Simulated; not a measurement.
# How long does CCSD(T) take for C6H6SeSi?

C6H6SeSi (SMILES C#Cc1c[se]c([SiH3])c1) has 14 atoms, and is taken here as neutral and with spin multiplicity 1. A run at the CCSD(T)/def2-SVP level (164 basis functions) needed 2.4 min, on 2 threads of an Arm Neoverse V1. Every run below took under five minutes.

Neighbour distances include: C–Se 1.86 to 1.89 Å, Si–C 1.87 Å, C–C 1.21 to 1.44 Å, Si–H 1.49 Å. Single points, run with an electronic-structure code. Each one ran with 2 threads of an Arm Neoverse V1.

| Method | Basis | Energy (hartree) | Correlation energy (hartree) | Wall time | Notes |
| --- | --- | --- | --- | --- | --- |
| MP2 | def2-TZVPP (360 functions) | −2920.81033 | −1.33016 | 33 s | 20 frozen orbitals |
| CCSD(T) | def2-SVP (164 functions) | −2920.02564 | −1.20080 | 2.4 min | 20 frozen orbitals |

No cost ratio is given, since the runs differ in settings.

Another geometry was used too. Neighbour distances include: C–Se 1.85 to 1.88 Å, Si–C 1.88 Å, C–C 1.20 to 1.43 Å, Si–H 1.46 to 1.47 Å. Single point, run with an electronic-structure code. Settings: def2-SVP (164 functions); no search from other starts. r²SCAN-D4 took 6.0 s on 2 threads of an Arm Neoverse V1. Result: energy −2922.48297 hartree, HOMO–LUMO gap 3.93 eV.

The CCSD(T)/def2-SVP run was launched with `dft run input.yaml --threads 2 --pin off --max-ram 5220MiB --events-out events.jsonl --progress --plain --runs-dir runs`.

Times are wall-clock times, each measured once on a host shared with other jobs, which makes it rough. The times of the program are those of a development build of December 2026. Unless noted, its times include a search for a lower state from other starts. The results hold for the settings shown, and need not be converged.
